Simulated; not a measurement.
# What PBE and CCSD(T) cost for Li2F

Li2F has 3 atoms, and is taken here with a charge of −1 and with spin multiplicity 1. A run at the CCSD(T)/def2-TZVPD level (74 basis functions) took 0.70 s, on 4 threads of an Arm Neoverse V2, building on an earlier run.

Neighbour distances: Li–F 1.67 Å, Li–Li 2.76 Å. Single points, computed with an electronic-structure code. Hardware for each run: 4 threads of an Arm Neoverse V2.

| Method | Basis | Energy (hartree) | Correlation energy (hartree) | HOMO–LUMO gap (eV) | Wall time | Notes |
| --- | --- | --- | --- | --- | --- | --- |
| PBE-D4 | def2-TZVPD (74 functions) | −114.88592 | – | 0.38 | 0.30 s | no search from other starts; started from an earlier run |
| r²SCAN-D4 | def2-TZVPD (74 functions) | −114.96911 | – | 0.45 | 0.65 s | no search from other starts; started from an earlier run |
| PBE0-D4 | def2-TZVPD (74 functions) | −114.88864 | – | 1.04 | 0.60 s |  |
| ωB97M-V | def2-SVPD (47 functions) | −114.85051 | – | – | 1.0 s | also forces |
| CCSD(T) | def2-TZVPD (74 functions) | −114.84926 | −0.39366 | – | 0.70 s | 1 frozen orbital; no search from other starts; started from an earlier run |

No ratio to PBE-D4/def2-TZVPD is drawn for the higher levels, because of different settings or a start from an earlier run. The highest filled level lies above zero in at least one run, where the extra charge is then held only by the finite basis.

The CCSD(T)/def2-TZVPD run was launched with `dft run in.yaml --threads 4 --pin off --events-out ev --progress --plain --max-ram 3916MiB`.

Times are wall-clock times, each measured once on a shared host, where other jobs can slow it. The program was a development build of December 2026, and later builds may differ in speed. Unless noted, its times include a search for a lower state from other starts. The results hold for the settings shown, and need not be converged.
